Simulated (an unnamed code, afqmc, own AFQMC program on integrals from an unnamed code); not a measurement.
GaBHCl: results and run times by method

GaBHCl has 4 atoms, and is taken here as neutral and with spin multiplicity 1. A run at the CCSDT(Q)/cc-pVDZ level (64 basis functions) needed 25 s in the unnamed code, on 1 thread of an Arm Neoverse V1.

Neighbour distances: Ga–Cl 2.11 Å, Ga–B 1.91 Å, B–H 1.18 Å. Single points, computed with the unnamed code. Settings: cc-pVDZ (64 functions). Each one ran with 1 thread of an Arm Neoverse V1.

Method         Energy (hartree)  Correlation energy (hartree)  Dipole (D)  Wall time  Notes
BLYP           −2410.46088       –                             –           16 s       unrestricted
PBE            −2409.88494       –                             –           17 s       unrestricted
r²SCAN         −2410.35403       –                             0.45        50 s       unrestricted; also forces
HF             −2407.93456       –                             –           7.0 s      unrestricted
B3LYP          −2410.47546       –                             –           20 s       unrestricted
HSE06          −2409.95875       –                             –           24 s       unrestricted
PBE0           −2409.96855       –                             0.49        19 s       unrestricted; also forces
B2PLYP         −2409.81030       –                             –           17 s       20 frozen orbitals; unrestricted
MP2            −2408.17688       −0.24233                      –           14 s       20 frozen orbitals; unrestricted; also forces
RPA@PBE        −2408.34237       −0.44433                      –           26 s       20 frozen orbitals; unrestricted
MRCISD+Q(8,8)  −2408.21014       –                             –           21 s       frozen core
CCSD(T)        −2408.23425       −0.32740                      –           11 s       15 frozen orbitals; also forces
CCSDT(Q)       −2408.21493       −0.30807                      –           25 s       20 frozen orbitals

On like hardware and at like settings, CCSDT(Q) took about 1.2 times as long as MRCISD+Q(8,8). No ratio to MRCISD+Q(8,8) is drawn for CCSD(T), since the runs differ in settings. ⟨S²⟩ of the unrestricted determinant reaches 1.00, against 0.00 for a pure spin state.

Another geometry was used too. Neighbour distances: Ga–Cl 2.15 Å, Ga–B 2.11 Å, B–H 1.21 Å. Single point, run with afqmc (an in-house AFQMC program). Settings: cc-pVDZ (64 functions); unrestricted; 14 correlated electrons; integrals made beforehand. AFQMC/HF (phaseless, with the HF trial state; statistical error 1.73 millihartree) result: energy −2408.23807 hartree.

The CCSDT(Q) run was launched with:
    dft run in.yaml --threads 1 --pin off --events-out ev --progress --plain --max-ram 2393MiB

Times are wall-clock times, each measured once on a host shared with other jobs, which makes it rough. The times of the unnamed code are those of a development build of December 2026. Unless noted, its times include a search for a lower state from other starts. The results hold for the settings shown, and need not be converged.
